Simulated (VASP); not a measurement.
# What LDA and HSE06 cost for OsAl

The system is a crystal of composition OsAl. A run at the HSE06 level (2 atoms, 4×4×4 k mesh) needed 3.2 min in VASP, with 1 MPI rank on an Intel Xeon Platinum 8375C (Ice Lake). Every run below took under five minutes.

Starting cell: 2 atoms, space group Pm-3m, edges of 2.998 Å, angles of 90°, 13.47 Å³ per atom. Relaxations of cell and atoms, computed with VASP 6.6.1. Settings: no spin polarisation.
- LDA (plane waves to 600 eV with PAW (Al, Os); 12×12×12 mesh): 19 s with 1 MPI rank on an Intel Xeon; relaxed volume 13.19 Å³/atom, no gap
- RPBE (plane waves to 600 eV with PAW (Al, Os); 12×12×12 mesh): 26 s with 1 MPI rank on an Intel Xeon; relaxed volume 13.95 Å³/atom, no gap
- r²SCAN (plane waves to 600 eV with PAW (Al, Os); 12×12×12 mesh): 52 s with 1 MPI rank on an Intel Xeon Platinum 8488C (Sapphire Rapids); relaxed volume 13.48 Å³/atom, no gap
- r²SCAN (plane waves to 660 eV with PAW (Al, Os); 14×14×14 mesh): 3.4 min with 1 MPI rank on an Intel Xeon; relaxed volume 13.48 Å³/atom, no gap

No ratio to LDA is drawn for r²SCAN (12×12×12 mesh) or r²SCAN (14×14×14 mesh), since the runs differ in hardware or settings. The cell relaxes to 13.48 Å³ per atom with r²SCAN (12×12×12 mesh), against 13.19 with LDA. The time of r²SCAN (12×12×12 mesh) includes a first step with PBE, which took 7.3 s. The time of r²SCAN (14×14×14 mesh) includes a first relaxation with PBE, which took 41 s.

Another cell: 2 atoms, space group Pm-3m, edges of 3.030 Å, angles of 90°, 13.91 Å³ per atom. Single point, run with VASP 6.6.1. Settings: plane waves to 520 eV with PAW (Al, Os); a 4×4×4 k mesh; no spin polarisation. HSE06 took 3.2 min with 1 MPI rank on an Intel Xeon Platinum 8375C (Ice Lake). Result: no gap, pressure −11.0 GPa.

The time of HSE06 includes a first step with PBE, which took 3.1 s.

Each step of the HSE06 run was launched with `mpirun -np 1 vasp_std > vasp.out`.

Each time is the wall time of a single run on a shared host, where other jobs can slow it. The 4×4×4 mesh is coarse, and a denser one would cost more. Results belong to these settings; their convergence is not shown here.
